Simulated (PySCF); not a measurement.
# What KT3 and B3LYP cost for C3H6BFSi

C3H6BFSi (SMILES BC#C[SiH2]CF) has 12 atoms, and is taken here as neutral and with spin multiplicity 1. A run at the B3LYP/def2-SVP level (118 basis functions) needed 3.1 s in PySCF, on 1 thread of an AMD EPYC 9R14 (Zen 4). Every run below took under ten seconds.

Neighbour distances include: Si–C 1.85 to 1.92 Å, C–F 1.38 Å, C–C 1.22 Å, B–C 1.50 Å. Single point, run with PySCF 2.14.0 (with in-house routines). Settings: def2-SVP (118 functions); density fitting; continuum solvent, chloroform. B3LYP took 3.1 s on 1 thread of an AMD EPYC 9R14 (Zen 4). Result: energy −531.78351 hartree, HOMO–LUMO gap 5.03 eV, dipole 2.29 D.

The geometry is the same as above. NMR calculation with field gradients, computed with PySCF 2.14.0 (with in-house routines). Settings: pcSseg-1 (139 functions); density fitting; continuum solvent, chloroform. KT3 took 8.7 s on 1 thread of an AMD EPYC 9R14 (Zen 4). Result: mean C shielding 68.0 ppm, mean H shielding 26.28 ppm, HOMO–LUMO gap 3.44 eV.

Times are wall-clock times, each measured once on a shared host, where other jobs can slow it. The results hold for the settings shown, and need not be converged.
